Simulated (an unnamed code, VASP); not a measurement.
How long does HSE06 take for In2BiP?

The system is a crystal of composition In2BiP. A run at the HSE06 level (4 atoms, 4×4×2 k mesh) took 34 min in VASP, with 1 MPI rank on an AMD EPYC (Zen 5).

Cell: 4 atoms, space group P-4m2, edges of 4.459, 4.459 and 6.367 Å, angles of 90°, 31.65 Å³ per atom. Single points with forces and stress, computed with VASP 6.6.1. Settings: no spin polarisation.

Method  Basis                        k mesh  Gap (eV)  Pressure (GPa)  Largest force (eV/Å)  Wall time  Hardware                                         Notes
PBE     PAW (Bi_d, In_d, P), 520 eV  6×6×4   none      1.5             0.066                 67 s       1 MPI rank, Intel Xeon 6975P-C (Granite Rapids)
r²SCAN  PAW (Bi_d, In_d, P), 520 eV  6×6×4   none      −0.1            0.002                 3.7 min    1 MPI rank, Intel Xeon 6975P-C (Granite Rapids)
HSE06   PAW (Bi_d, In_d, P), 400 eV  4×4×2   none      −0.1            0.038                 34 min     1 MPI rank, AMD EPYC (Zen 5)                     also fields on a grid

No ratio to PBE is drawn for r²SCAN or HSE06, because of different hardware or settings or possibly different loads on the hosts. The times of r²SCAN and HSE06 include a first step with PBE, which took 42 s and 20 s. A busy host probably lengthened the runs of PBE and r²SCAN.

Starting cell: 4 atoms, space group P-4m2, edges of 4.509, 4.509 and 6.450 Å, angles of 90°, 32.79 Å³ per atom. Relaxation of cell and atoms, computed with the unnamed code. Settings: plane waves to 500 eV with PAW; a 6×6×4 k mesh; no spin polarisation; r²SCAN. Result: relaxed volume 31.65 Å³/atom, no gap.

Each step of the HSE06 run was launched with:
    mpirun -np 1 vasp_std > vasp.out

Times are wall-clock times, each measured once on a shared host, where other jobs can slow it. The unnamed code was a development build of December 2026. The 4×4×2 mesh is coarse, and a denser one would cost more. The results hold for the settings shown, and need not be converged.
